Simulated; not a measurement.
What PBE and CCSD(T) cost for BeAlH

BeAlH has 3 atoms, and is taken here as neutral and with spin multiplicity 1. A run at the CCSD(T)/def2-QZVPP level (136 basis functions) took 7.0 s, on 1 thread of an Arm Neoverse V2. Every run below took under five minutes.

Neighbour distances: Be–Al 2.32 Å, Al–H 1.89 Å. The geometry need not be a minimum. Single points, computed with an electronic-structure code.

Method          Basis                       Energy (hartree)  Correlation energy (hartree)  Wall time  Hardware                         Notes
PBE             cc-pVDZ (37 functions)      −257.48964        –                             6.5 s      1 thread, Arm Neoverse V2        unrestricted
r²SCAN          cc-pVDZ (37 functions)      −257.61704        –                             16 s       1 thread, Arm Neoverse V2        unrestricted
HF              cc-pVDZ (37 functions)      −257.03878        –                             0.57 s     1 thread, Arm Neoverse V2        unrestricted
B3LYP           cc-pVDZ (37 functions)      −257.68873        –                             3.0 s      1 thread, Arm Neoverse V2        unrestricted
PBE0            cc-pVDZ (37 functions)      −257.51535        –                             0.48 s     1 thread, Arm Neoverse V2
ωB97M-V         cc-pVDZ (37 functions)      −257.63047        –                             7.5 s      1 thread, Arm Neoverse V2        unrestricted
B2PLYP          cc-pVDZ (37 functions)      −257.51422        –                             4.3 s      1 thread, Arm Neoverse V2        6 frozen orbitals; unrestricted
MP2             6-31G (24 functions)        −257.44785        −0.06550                      0.12 s     1 thread, Arm Neoverse V2        6 frozen orbitals; scalar-relativistic
RPA@PBE         cc-pVDZ (37 functions)      −257.22893        −0.21422                      13 s       1 thread, Arm Neoverse V2        6 frozen orbitals; unrestricted
MRCISD+Q(2,2)   cc-pVDZ (37 functions)      −257.15810        –                             0.54 s     1 thread, Arm Neoverse V2        frozen core
SC-NEVPT2(2,2)  cc-pVDZ (37 functions)      −257.12453        –                             0.42 s     1 thread, Arm Neoverse V2        frozen core
CCSD(T)         cc-pVDZ (37 functions)      −257.15599        −0.13622                      0.33 s     1 thread, Arm Neoverse V2        6 frozen orbitals
CCSD(T)         def2-QZVPP (136 functions)  −257.18491        −0.15305                      7.0 s      1 thread, Arm Neoverse V2        6 frozen orbitals
BCCD(T)         cc-pVDZ (37 functions)      −257.15596        −0.13619                      0.39 s     1 thread, Arm Neoverse V2        6 frozen orbitals
CCSDT(Q)        cc-pVDZ (37 functions)      −257.15782        −0.13805                      1.2 s      1 thread, Arm Neoverse V2        6 frozen orbitals
CCSDTQ          cc-pVDZ (37 functions)      −257.15789        −0.13812                      72 s       1 thread, Intel Xeon at 2.5 GHz  6 frozen orbitals
full CI         cc-pVDZ (37 functions)      −257.15791        –                             57 s       1 thread, Arm Neoverse V2        6 frozen orbitals

With matching settings and hardware, full CI/cc-pVDZ took about 46 times as long as CCSDT(Q)/cc-pVDZ. ⟨S²⟩ of the unrestricted determinant reaches 0.80, against 0.00 for a pure spin state. CCSDTQ/cc-pVDZ lies 1.90 millihartree below CCSD(T)/cc-pVDZ.

The CCSD(T)/def2-QZVPP run was launched with:
    dft run in.yaml --threads 1 --pin off --events-out ev --progress --plain --max-ram 2393MiB

Times are wall-clock times, each measured once on a host shared with other jobs, which makes it rough. The program was a development build of December 2026, and later builds may differ in speed. Unless noted, its times include a search for a lower state from other starts. Results belong to these settings; their convergence is not shown here.
